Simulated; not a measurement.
CH6F3PSi2 at 3 levels of theory: results, times and hardware

CH6F3PSi2 (SMILES F[Si](F)(F)C[SiH2]P) has 13 atoms, and is taken here as neutral and with spin multiplicity 1. A run at the CCSD(T)/def2-SVP level (140 basis functions) needed 26 s, on 4 threads of an Arm Neoverse V1. Every run below took under a minute.

Neighbour distances include: Si–P 2.27 Å, Si–F 1.62 to 1.63 Å, Si–C 1.84 to 1.91 Å, P–H 1.44 Å. Single points, run with an electronic-structure code. Hardware for each run: 4 threads of an Arm Neoverse V1.

Method   Basis                       Energy (hartree)  Correlation energy (hartree)  Wall time  Notes
MP2      def2-TZVPP (334 functions)  −1260.02328       −1.31805                      9.3 s      19 frozen orbitals
CCSD(T)  def2-SVP (140 functions)    −1259.02742       −1.09096                      26 s       19 frozen orbitals

No ratio is drawn from the two times, since the runs differ in settings.

Another geometry was used too. Neighbour distances include: Si–P 2.24 Å, Si–F 1.59 Å, Si–C 1.86 to 1.92 Å, P–H 1.38 to 1.39 Å. Single point, run with an electronic-structure code. Settings: def2-SVP (140 functions); no search from other starts. r²SCAN-D4 took 2.1 s on 4 threads of an Arm Neoverse V1. Result: energy −1261.01458 hartree.

The CCSD(T)/def2-SVP run was launched with:
    dft run input.yaml --threads 4 --pin off --max-ram 7830MiB --events-out events.jsonl --progress --plain --runs-dir runs

Each time is the wall time of a single run on a host shared with other jobs, which makes it rough. The program was a development build of December 2026, and later builds may differ in speed. Unless noted, its times include a search for a lower state from other starts. The results hold for the settings shown, and need not be converged.
